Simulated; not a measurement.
# C4H16Cl2CoN4 at 8 levels of theory: results, times and hardware

C4H16Cl2CoN4 has 27 atoms, and is taken here with a charge of +1 and with spin multiplicity 5, which need not be its ground state. A run at the RPA@PBE/def2-TZVP level (463 basis functions) needed 10 s, on one NVIDIA H100 GPU and 2 threads of an AMD EPYC 7R13 (Zen 3), building on an earlier run.

Neighbour distances include: Co–Cl 2.26 Å, Co–N 2.16 Å, C–N 1.48 Å, C–C 1.52 Å. Single points, computed with an electronic-structure code. Settings: def2-TZVP (463 functions); unrestricted; no search from other starts; started from an earlier run. Each run used one NVIDIA H100 GPU and 2 threads of an AMD EPYC 7R13 (Zen 3).

| Method | Energy (hartree) | Correlation energy (hartree) | Wall time | Notes |
| --- | --- | --- | --- | --- |
| PBE-D4 | −2683.30310 | – | 3.9 s | density fitting |
| B97M-V | −2683.80063 | – | 8.0 s | density fitting |
| r²SCAN-D4 | −2684.09911 | – | 6.0 s | density fitting |
| HF | −2679.10956 | – | 3.2 s | density fitting |
| PBE0-D4 | −2683.40795 | – | 4.3 s | density fitting |
| r²SCANh-D4 | −2684.05510 | – | 8.0 s | density fitting |
| MP2 | −2681.48883 | −2.37906 | 6.0 s | 23 frozen orbitals |
| RPA@PBE | −2682.75851 | −3.93025 | 10 s | 23 frozen orbitals |

No ratio to PBE-D4 is drawn for the higher levels, because of different settings or a start from an earlier run.

The RPA@PBE run was launched with `dft run in.yaml --threads 2 --pin off --events-out ev --progress --plain --max-ram 22528MiB --backend cuda --devices 0, --max-vram 18GiB`.

Each time is the wall time of a single run on a host shared with other jobs, which makes it rough. Other jobs may have used the GPU too. The program was a development build of December 2026, and later builds may differ in speed. The results hold for the settings shown, and need not be converged.
